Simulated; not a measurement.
# BSnSiH2Cl: results and run times by method

BSnSiH2Cl has 6 atoms, and is taken here with a charge of +1 and with spin multiplicity 2. A run at the CCSD(T)/def2-SVP level (86 basis functions) finished in 15 s, on 2 threads of an Intel Xeon Platinum 8259CL (Cascade Lake). Every run below took under a minute.

Neighbour distances include: Sn–Cl 2.76 Å, Sn–Si 2.59 Å, Si–Cl 2.22 Å, B–Si 2.00 Å. Single points, computed with an electronic-structure code. Settings: unrestricted; core potential. Each one ran with 2 threads of an Intel Xeon Platinum 8259CL (Cascade Lake).
- PBE0 (def2-TZVPD, 200 functions; also forces): 12 s; energy −989.49859 hartree
- MP2 (def2-TZVPP, 193 functions; 15 frozen orbitals): 22 s; energy −988.07722 hartree, correlation energy −0.66293 hartree
- CCSD(T) (def2-SVP, 86 functions; 15 frozen orbitals): 15 s; energy −987.54699 hartree, correlation energy −0.42542 hartree

No ratio to PBE0/def2-TZVPD is drawn for MP2/def2-TZVPP or CCSD(T)/def2-SVP, since the runs differ in settings.

The CCSD(T)/def2-SVP run was launched with `dft run input.yaml --threads 2 --pin off --max-ram 4350MiB --events-out events.jsonl --progress --plain --runs-dir runs`.

Times are wall-clock times, each measured once on a shared host, where other jobs can slow it. The times of the program are those of a development build of December 2026. Unless noted, its times include a search for a lower state from other starts. The results hold for the settings shown, and need not be converged.
